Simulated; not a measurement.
# What PBE and PBE0 cost for Cu2H2S2

Cu2H2S2 has 6 atoms, and is taken here with a charge of +1 and with spin multiplicity 2. A run at the PBE0-D4/def2-TZVP level (176 basis functions) finished in 11 s, on 4 threads of an Arm Neoverse V1, building on an earlier run. Every run below took under a minute.

Neighbour distances: Cu–Cu 2.32 Å, Cu–S 2.31 Å, S–H 1.35 Å. Single points, run with an electronic-structure code. Settings: def2-TZVP (176 functions); unrestricted; no search from other starts; started from an earlier run. Hardware for each run: 4 threads of an Arm Neoverse V1.

| Method | Energy (hartree) | Wall time |
| --- | --- | --- |
| PBE-D4 | −4077.67535 | 5.5 s |
| r²SCAN-D4 | −4078.41764 | 14 s |
| PBE0-D4 | −4077.71919 | 11 s |

No ratio to PBE-D4 is drawn for r²SCAN-D4 or PBE0-D4, because of a start from an earlier run.

The PBE0-D4 run was launched with `dft run in.yaml --threads 4 --pin off --events-out ev --progress --plain --max-ram 3916MiB`.

Times are wall-clock times, each measured once on a shared host, where other jobs can slow it. The program was a development build of December 2026, and later builds may differ in speed. Results belong to these settings; their convergence is not shown here.
